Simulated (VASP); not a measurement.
# Timings for TcPt3: LDA, r²SCAN and more

The system is a crystal of composition TcPt3. A run at the r²SCAN-D4 level (4 atoms, 9×9×9 k mesh) took 6.4 min in VASP, with 1 MPI rank on an Intel Xeon 6975P-C (Granite Rapids). Every run below took under ten minutes.

Cell: 4 atoms, space group I4/mmm, edges of 4.823 Å, angles of 132.6°, 132.6° and 69.3°, 14.92 Å³ per atom. Single points with forces and stress, run with VASP 6.6.1. Settings: no spin polarisation.

| Method | Basis | k mesh | Gap (eV) | Pressure (GPa) | Wall time | Hardware |
| --- | --- | --- | --- | --- | --- | --- |
| LDA | PAW (Pt, Tc_pv), 500 eV | 8×8×8 | none | −9.5 | 78 s | 1 MPI rank, Intel Xeon (Emerald Rapids) |
| PBEsol | PAW (Pt, Tc_pv), 520 eV | 9×9×9 | none | −5.8 | 3.4 min | 1 MPI rank, Intel Xeon Platinum 8259CL (Cascade Lake) |
| r²SCAN-D4 | PAW (Pt, Tc_pv), 550 eV | 9×9×9 | none | −2.2 | 6.4 min | 1 MPI rank, Intel Xeon 6975P-C (Granite Rapids) |

No ratio to LDA is drawn for r²SCAN-D4, since the runs differ in hardware and settings. The time of r²SCAN-D4 includes a first step with PBE, which took 96 s.

Each step of the r²SCAN-D4 run was launched with `mpirun -np 1 vasp_std > vasp.out`.

Each time is the wall time of a single run on a host shared with other jobs, which makes it rough. The results hold for the settings shown, and need not be converged.
